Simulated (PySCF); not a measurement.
# C2H2BeN2: results and run times by method

C2H2BeN2 has 7 atoms, and is taken here with a charge of +2 and with spin multiplicity 1. A run at the B3LYP-D3(BJ)/def2-SV(P) level (69 basis functions) finished in 4.0 s in PySCF, on 1 thread of an Intel Xeon at 2.5 GHz. Every run below took under a minute.

Neighbour distances include: C–N 1.17 to 1.27 Å, C–C 1.44 Å, Be–N 1.54 Å, N–H 1.03 Å. Single points, run with PySCF 2.14.0 (with in-house routines). Settings: density fitting. Each one ran with 1 thread of an Intel Xeon at 2.5 GHz.

| Method | Basis | Energy (hartree) | HOMO–LUMO gap (eV) | Wall time |
| --- | --- | --- | --- | --- |
| B3LYP-D3(BJ) | def2-SV(P) (69 functions) | −200.65256 | 1.82 | 4.0 s |
| M06-2X | pcseg-2 (163 functions) | −200.80352 | 4.21 | 26 s |
| ωB97X-D3(BJ) | def2-TZVP (155 functions) | −200.94638 | 7.01 | 13 s |

No ratio to B3LYP-D3(BJ)/def2-SV(P) is drawn for M06-2X/pcseg-2 or ωB97X-D3(BJ)/def2-TZVP, since the runs differ in settings.

Times are wall-clock times, each measured once on a host shared with other jobs, which makes it rough. The results hold for the settings shown, and need not be converged.
